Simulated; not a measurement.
# The cost of calculations on Ga35AlN36

The system is a supercell of composition Ga35AlN36. A run at the HSE06 level (72 atoms, 1×1×1 shifted k mesh) took 15 s, on one NVIDIA H100 GPU and 4 threads of an AMD EPYC 7R13 (Zen 3), building on an earlier run. Every run below took under a minute.

Cell: 72 atoms, edges of 9.656, 9.656 and 10.487 Å, angles of 90°, 90° and 120°, 11.76 Å³ per atom. Single points with forces, run with an electronic-structure code. Settings: no spin polarisation. Hardware for each run: one NVIDIA H100 GPU and 4 threads of an AMD EPYC 7R13 (Zen 3).

| Method | Basis | k mesh | Gap (eV) | Largest force (eV/Å) | Wall time | Notes |
| --- | --- | --- | --- | --- | --- | --- |
| PBE | PAW (an earlier set), 420 eV | 2×2×2 shifted | 2.75 | 0.056 | 6.6 s | started from an earlier run; also populations and analysis of states |
| r²SCAN | PAW (an earlier set), 500 eV | 2×2×2 shifted | 3.15 | 0.102 | 4.2 s |  |
| HSE06 | PAW (an earlier set), 420 eV | 1×1×1 shifted | 4.85 | 0.107 | 15 s | started from an earlier run; also populations and analysis of states |

No ratio to PBE is drawn for r²SCAN or HSE06, since the runs differ in settings.

Times are wall-clock times, each measured once on a host shared with other jobs, which makes it rough. Other jobs may have used the GPU too. The times of the program are those of a development build of December 2026. Gaps lie between the cell's highest filled and lowest empty level on the k mesh. The 1×1×1 mesh is coarse, and a denser one would cost more. Results belong to these settings; their convergence is not shown here.
